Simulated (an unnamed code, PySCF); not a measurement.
# The cost of calculations on C4H12B4

C4H12B4 has 20 atoms, and is taken here as neutral and with spin multiplicity 1. A run at the CCSD(T)/def2-SVP level (172 basis functions) took 59 s in the unnamed code, on 4 threads of an Arm Neoverse V1, building on an earlier run.

Neighbour distances include: C–C 1.43 to 1.53 Å, B–C 1.53 to 1.74 Å, B–B 1.74 to 1.81 Å, C–H 1.10 to 1.11 Å. Single points, run with the unnamed code. Settings: no search from other starts. Each run used 4 threads of an Arm Neoverse V1.

| Method | Basis | Energy (hartree) | Correlation energy (hartree) | HOMO–LUMO gap (eV) | Dipole (D) | Wall time | Notes |
| --- | --- | --- | --- | --- | --- | --- | --- |
| PBE-D4 | def2-TZVP (320 functions) | −258.77526 | – | 5.05 | 1.24 | 6.0 s | started from an earlier run; also forces |
| revPBE-D4 | def2-TZVP (320 functions) | −259.13109 | – | 5.07 | – | 4.3 s | started from an earlier run |
| r²SCAN-D4 | def2-TZVP (320 functions) | −258.99066 | – | 5.42 | – | 8.5 s | started from an earlier run |
| HF | STO-3G (52 functions) | −254.06465 | – | 15.63 | – | 0.30 s |  |
| CAM-B3LYP-D4 | def2-TZVP (320 functions) | −258.98240 | – | 9.35 | – | 7.5 s | started from an earlier run |
| PBE0-D4 | def2-TZVP (320 functions) | −258.83245 | – | 7.01 | – | 7.5 s | started from an earlier run |
| r²SCAN0-D4 | def2-TZVP (320 functions) | −258.97795 | – | 7.23 | – | 11 s | started from an earlier run |
| MP2 | def2-TZVP (320 functions) | −258.36704 | −1.11768 | – | – | 8.0 s | 8 frozen orbitals; started from an earlier run |
| CCSD(T) | def2-SVP (172 functions) | −258.05627 | −1.07181 | – | – | 59 s | 8 frozen orbitals; started from an earlier run |

No ratio to PBE-D4/def2-TZVP is drawn for the higher levels, since the runs differ in settings.

Another geometry was used too. Neighbour distances include: C–C 1.42 to 1.53 Å, B–C 1.51 to 1.78 Å, B–B 1.72 to 1.83 Å, C–H 1.08 to 1.10 Å. NMR calculations, computed with PySCF 2.14.0 (with in-house routines). Settings: pcSseg-1 (196 functions); density fitting.

| Method | Mean C shielding (ppm) | Mean H shielding (ppm) | HOMO–LUMO gap (eV) |
| --- | --- | --- | --- |
| PBE | 110.3 | 29.75 | 5.25 |
| PBE0 | 115.1 | 29.93 | 7.22 |

The CCSD(T)/def2-SVP run was launched with `dft run in.yaml --threads 4 --pin off --events-out ev --progress --plain --max-ram 4787MiB`.

Times are wall-clock times, each measured once on a host shared with other jobs, which makes it rough. The times of the unnamed code are those of a development build of December 2026. Results belong to these settings; their convergence is not shown here.
